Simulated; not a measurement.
# C5H5ClO3 at 3 levels of theory: results, times and hardware

C5H5ClO3 (SMILES O=C(O)C1C=C(Cl)OC1) has 14 atoms, and is taken here as neutral and with spin multiplicity 1. A run at the CCSD(T)/def2-SVP level (155 basis functions) finished in 66 s, on 4 threads of an Arm Neoverse V1. Every run below took under five minutes.

Neighbour distances include: C–Cl 1.71 Å, C–O 1.21 to 1.45 Å, C–C 1.34 to 1.54 Å, O–H 0.97 Å. Single points, run with an electronic-structure code. Hardware for each run: 4 threads of an Arm Neoverse V1.
- MP2 (def2-TZVPP, 360 functions; 13 frozen orbitals): 15 s; energy −878.18143 hartree, correlation energy −1.67787 hartree
- CCSD(T) (def2-SVP, 155 functions; 13 frozen orbitals): 66 s; energy −877.28397 hartree, correlation energy −1.42903 hartree

No cost ratio is given, since the runs differ in settings.

Another geometry was used too. Neighbour distances include: C–Cl 1.70 Å, C–O 1.20 to 1.43 Å, C–C 1.33 to 1.54 Å, O–H 0.97 Å. Single point, run with an electronic-structure code. Settings: def2-SVP (155 functions); no search from other starts. r²SCAN-D4 took 2.2 s on 4 threads of an Arm Neoverse V1. Result: energy −878.69509 hartree.

The CCSD(T)/def2-SVP run was launched with `dft run input.yaml --threads 4 --pin off --max-ram 7830MiB --events-out events.jsonl --progress --plain --runs-dir runs`.

Each time is the wall time of a single run on a host shared with other jobs, which makes it rough. The program was a development build of December 2026, and later builds may differ in speed. Unless noted, its times include a search for a lower state from other starts. Results belong to these settings; their convergence is not shown here.
